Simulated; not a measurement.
# The cost of calculations on AlSiNH6O2

AlSiNH6O2 has 11 atoms, and is taken here as neutral and with spin multiplicity 1. A geometry optimisation at the B3LYP-D4/def2-SVP level (108 basis functions) finished in 33 s, on 4 threads of an Arm Neoverse V1. Every run below took under five minutes.

Neighbour distances at the start include: Si–O 1.68 Å, Al–O 1.78 Å, Al–N 1.92 Å, Si–H 1.46 Å. Geometry optimisation, run with an electronic-structure code. Settings: def2-SVP (108 functions). B3LYP-D4 took 33 s on 4 threads of an Arm Neoverse V1. Result: energy −740.64437 hartree, dipole 0.32 D.

Neighbour distances at the start include: Si–O 1.68 Å, Al–O 1.78 Å, Al–N 1.92 Å, Si–H 1.46 Å. Geometry optimisation, run with an electronic-structure code. Settings: 6-31G* (95 functions). PBE0-D4 took 2.9 min on 1 thread of an Arm Neoverse V1. Result: energy −740.40534 hartree, dipole 0.56 D.

The B3LYP-D4/def2-SVP run was launched with `dft run input.yaml --threads 4 --pin off --max-ram 5120MiB --backend cpu --events-out ev --progress --plain --runs-dir out`.

Times are wall-clock times, each measured once on a shared host, where other jobs can slow it. The times of the program are those of a development build of December 2026. Unless noted, its times include a search for a lower state from other starts. The results hold for the settings shown, and need not be converged.
